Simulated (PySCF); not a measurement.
# Timings for C4H10NaO: LDA, PBE0 and more

C4H10NaO has 16 atoms, and is taken here with a charge of +1 and with spin multiplicity 1. A run at the PBE0-D3(BJ)/def2-TZVP level (247 basis functions) finished in 17 s in PySCF, on 1 thread of an Arm Neoverse V2.

Neighbour distances include: Na–O 2.16 Å, Na–C 2.94 Å, C–O 1.46 Å, C–C 1.52 Å. Single points, computed with PySCF 2.14.0 (with in-house routines). Settings: def2-TZVP (247 functions); density fitting. Each run used 1 thread of an Arm Neoverse V2.

| Method | Energy (hartree) | HOMO–LUMO gap (eV) | Wall time |
| --- | --- | --- | --- |
| LDA | −393.01351 | 5.39 | 25 s |
| OPBE | −395.73985 | 4.94 | 31 s |
| PBE0-D3(BJ) | −395.52831 | 7.38 | 17 s |

On like hardware and at like settings, PBE0-D3(BJ) took about 0.70 times as long as LDA. A ratio under one can come from fewer iterations or a quieter host.

Times are wall-clock times, each measured once on a host shared with other jobs, which makes it rough. The results hold for the settings shown, and need not be converged.
